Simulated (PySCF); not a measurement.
# C3H6F2GeSi at 2 levels of theory: results, times and hardware

C3H6F2GeSi (SMILES FC(F)[SiH2]C#[C][GeH3]) has 13 atoms, and is taken here as neutral and with spin multiplicity 1. A TDDFT calculation at the PBE0/def2-SVPD level (216 basis functions) took 40 s in PySCF, on 1 thread of an Arm Neoverse V1. Every run below took under a minute.

Neighbour distances include: Ge–C 1.90 Å, Si–C 1.85 to 1.94 Å, C–F 1.36 Å, C–C 1.21 Å. TDDFT calculations with polarisability, run with PySCF 2.14.0 (with in-house routines). Settings: density fitting. Each run used 1 thread of an Arm Neoverse V1.

| Method | Basis | Lowest singlet excitation (eV) | HOMO–LUMO gap (eV) | Wall time | Notes |
| --- | --- | --- | --- | --- | --- |
| KT3 | aug-cc-pVDZ (232 functions) | 5.51 | 5.34 | 52 s | 1 singlet; Tamm–Dancoff |
| PBE0 | def2-SVPD (216 functions) | 5.70 | 7.44 | 40 s | 6 singlets and 2 triplets |

No cost ratio is given, since the runs differ in settings.

Times are wall-clock times, each measured once on a host shared with other jobs, which makes it rough. Results belong to these settings; their convergence is not shown here.
